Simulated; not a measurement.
# Timings for CHFNOSi: BLYP, CCSD(T) and more

CHFNOSi (SMILES O=C=N[SiH]F) has 6 atoms, and is taken here as neutral and with spin multiplicity 2. A run at the CCSD(T)/def2-TZVPP level (180 basis functions) finished in 2.0 min, on 4 threads of an Arm Neoverse V2.

Neighbour distances include: Si–F 1.60 Å, Si–N 1.70 Å, C–O 1.16 Å, C–N 1.20 Å. Single points, computed with an electronic-structure code. Settings: unrestricted. Hardware for each run: 4 threads of an Arm Neoverse V2.

| Method | Basis | Energy (hartree) | Correlation energy (hartree) | Dipole (D) | Wall time | Notes |
| --- | --- | --- | --- | --- | --- | --- |
| BLYP-D4 | def2-TZVPP (180 functions) | −558.18300 | – | – | 1.6 s |  |
| revPBE-D4 | def2-TZVPP (180 functions) | −558.07563 | – | – | 1.6 s |  |
| B97M-V | def2-TZVPP (180 functions) | −558.06032 | – | – | 7.0 s |  |
| r²SCAN-D4 | def2-TZVPP (180 functions) | −558.05540 | – | 1.41 | 4.0 s | also forces |
| HSE06-D4 | def2-TZVPP (180 functions) | −557.78267 | – | – | 2.5 s |  |
| PBE0-D4 | def2-TZVPP (180 functions) | −557.80092 | – | – | 2.5 s |  |
| ωB97X-V | def2-TZVPP (180 functions) | −558.05918 | – | – | 6.0 s |  |
| PBE-QIDH | def2-TZVPP (180 functions) | −557.67076 | – | – | 3.5 s | 9 frozen orbitals |
| MP2 | def2-QZVPP (328 functions) | −557.33834 | −0.97730 | – | 10 s | 9 frozen orbitals |
| RPA@PBE | def2-TZVPP (180 functions) | −557.66550 | −1.39558 | – | 3.2 s | 9 frozen orbitals |
| CCSD(T) | def2-TZVPP (180 functions) | −557.28634 | −0.94685 | – | 2.0 min | 9 frozen orbitals |

No ratio to BLYP-D4/def2-TZVPP is drawn for the higher levels, because of different settings or searches for a lower state.

The CCSD(T)/def2-TZVPP run was launched with `dft run in.yaml --threads 4 --pin off --events-out ev --progress --plain --max-ram 10444MiB`.

Each time is the wall time of a single run on a shared host, where other jobs can slow it. The program was a development build of December 2026, and later builds may differ in speed. Unless noted, its times include a search for a lower state from other starts. Results belong to these settings; their convergence is not shown here.
